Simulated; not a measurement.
# CH5ClNPSi: results and run times by method

CH5ClNPSi (SMILES N=C[SiH](P)Cl) has 10 atoms, and is taken here as neutral and with spin multiplicity 1. A geometry optimisation at the PBE0-D4/6-31G* level (97 basis functions) finished in 95 s, on 2 threads of an Intel Xeon Platinum 8488C (Sapphire Rapids). Every run below took under five minutes.

Neighbour distances at the start include: Si–Cl 2.08 Å, Si–P 2.21 Å, Si–C 1.86 Å, C–N 1.24 Å. Geometry optimisations, computed with an electronic-structure code.
- B3LYP (6-31G, 67 functions): 53 s on 1 thread of an Arm Neoverse V1; energy −1186.81240 hartree, dipole 2.49 D
- PBE0-D4 (6-31G*, 97 functions): 95 s on 2 threads of an Intel Xeon Platinum 8488C (Sapphire Rapids); energy −1186.37612 hartree, dipole 2.49 D

No cost ratio is given, since the runs differ in hardware and settings.

The PBE0-D4/6-31G* run was launched with `dft run input.yaml --threads 2 --pin off --max-ram 3072MiB --backend cpu --events-out ev --progress --plain --runs-dir out`.

Each time is the wall time of a single run on a shared host, where other jobs can slow it. The times of the program are those of a development build of December 2026. Unless noted, its times include a search for a lower state from other starts. Results belong to these settings; their convergence is not shown here.
